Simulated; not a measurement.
# What PBE and CCSD(T) cost for CH3AlI

CH3AlI (SMILES [CH3][Al][I]) has 6 atoms, and is taken here as neutral and with spin multiplicity 2. A run at the CCSD(T)/def2-SVP level (73 basis functions) took 34 s, on 1 thread of an AMD EPYC (Zen 3).

Neighbour distances: Al–I 2.52 Å, Al–C 1.97 Å, C–H 1.10 Å. Single points, run with an electronic-structure code. Settings: unrestricted; core potential. Hardware for each run: 1 thread of an AMD EPYC (Zen 3).

| Method | Basis | Energy (hartree) | Correlation energy (hartree) | Dipole (D) | Wall time | Notes |
| --- | --- | --- | --- | --- | --- | --- |
| PBE0 | def2-TZVPD (166 functions) | −579.94966 | – | 2.03 | 25 s | also forces |
| MP2 | def2-TZVPP (165 functions) | −578.98797 | −0.72859 | – | 17 s | 10 frozen orbitals |
| CCSD(T) | def2-SVP (73 functions) | −578.46688 | −0.34593 | – | 34 s | 10 frozen orbitals |

No ratio to PBE0/def2-TZVPD is drawn for MP2/def2-TZVPP or CCSD(T)/def2-SVP, since the runs differ in settings.

Another geometry was used too. Neighbour distances: Al–I 2.59 Å, Al–C 1.96 Å, C–H 0.94 to 1.33 Å. The geometry need not be a minimum. Single points with forces, run with an electronic-structure code. Settings: def2-TZVPP (165 functions); unrestricted; core potential. Each run used 8 threads of an Arm Neoverse N1.

| Method | Energy (hartree) | Dipole (D) | Wall time |
| --- | --- | --- | --- |
| PBE-D4 | −579.84854 | 2.38 | 1.9 s |
| r²SCAN-D4 | −580.11668 | 2.49 | 4.1 s |

No cost ratio is given, because of searches for a lower state.

The CCSD(T)/def2-SVP run was launched with `dft run input.yaml --threads 1 --pin off --max-ram 2610MiB --events-out events.jsonl --progress --plain --runs-dir runs`.

Each time is the wall time of a single run on a host shared with other jobs, which makes it rough. The times of the program are those of a development build of December 2026. Unless noted, its times include a search for a lower state from other starts. The results hold for the settings shown, and need not be converged.
